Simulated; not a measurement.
# Timings for C5N4H4O2: PBE and r²SCAN

The system is a periodic cell of composition C5N4H4O2. A relaxation of cell and atoms at the r²SCAN-D3(BJ) level (30 atoms, 4×4×4 k mesh) needed 21 min, on 4 threads of an Intel Xeon at 2.5 GHz (Skylake/Cascade Lake).

Starting cell: 30 atoms, space group P-1, edges of 6.767, 6.983 and 7.340 Å, angles of 95.5°, 109.7° and 110.9°, 9.86 Å³ per atom. Relaxation of cell and atoms, computed with an electronic-structure code. Settings: plane waves to 500 eV with PAW; a 4×4×4 k mesh; no spin polarisation. r²SCAN-D3(BJ) took 21 min on 4 threads of an Intel Xeon at 2.5 GHz (Skylake/Cascade Lake). Result: relaxed volume 9.31 Å³/atom, gap 3.37 eV.

Starting cell: 30 atoms, space group P-1, edges of 6.732, 6.875 and 7.378 Å, angles of 98°, 111.4° and 109.3°, 9.55 Å³ per atom. Relaxation of cell and atoms, run with an electronic-structure code. Settings: plane waves to 420 eV with PAW; a 4×4×4 k mesh; no spin polarisation. PBE-D3(BJ) took 5.4 min on 4 threads of an Intel Xeon at 2.5 GHz (Skylake/Cascade Lake). Result: relaxed volume 9.66 Å³/atom, gap 3.06 eV.

The r²SCAN-D3(BJ) run was launched with `dft run input.yaml --threads 4 --pin off --max-ram 9216MiB --backend cpu --events-out ev --progress --plain --runs-dir out`.

Times are wall-clock times, each measured once on a host shared with other jobs, which makes it rough. The program was a development build of December 2026, and later builds may differ in speed. Gaps are read on the k mesh, which can miss the band edges. Results belong to these settings; their convergence is not shown here.
